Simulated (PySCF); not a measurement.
# Si2N2H8S at 5 levels of theory: results, times and hardware

Si2N2H8S (SMILES N[SiH](N)[SiH2]S) has 13 atoms, and is taken here as neutral and with spin multiplicity 1. An NMR calculation at the B3LYP/pcSseg-1 level (146 basis functions) needed 18 s in PySCF, on 1 thread of an Arm Neoverse N1. Every run below took under a minute.

Neighbour distances include: Si–S 2.16 Å, Si–Si 2.35 Å, Si–N 1.73 Å, S–H 1.35 Å. NMR calculations, run with PySCF 2.14.0 (with in-house routines). Settings: pcSseg-1 (146 functions); density fitting. Each one ran with 1 thread of an Arm Neoverse N1.

| Method | Mean H shielding (ppm) | HOMO–LUMO gap (eV) | Wall time |
| --- | --- | --- | --- |
| LDA | 28.72 | 4.52 | 21 s |
| PBE | 29.25 | 4.67 | 27 s |
| B3LYP | 29.54 | 6.30 | 18 s |
| CAM-B3LYP | 29.51 | 9.00 | 26 s |
| PBE0 | 29.35 | 6.68 | 18 s |

On like hardware and at like settings, PBE0 took about 0.67 times as long as PBE. A ratio under one can come from fewer iterations or a quieter host.

Times are wall-clock times, each measured once on a host shared with other jobs, which makes it rough. The results hold for the settings shown, and need not be converged.
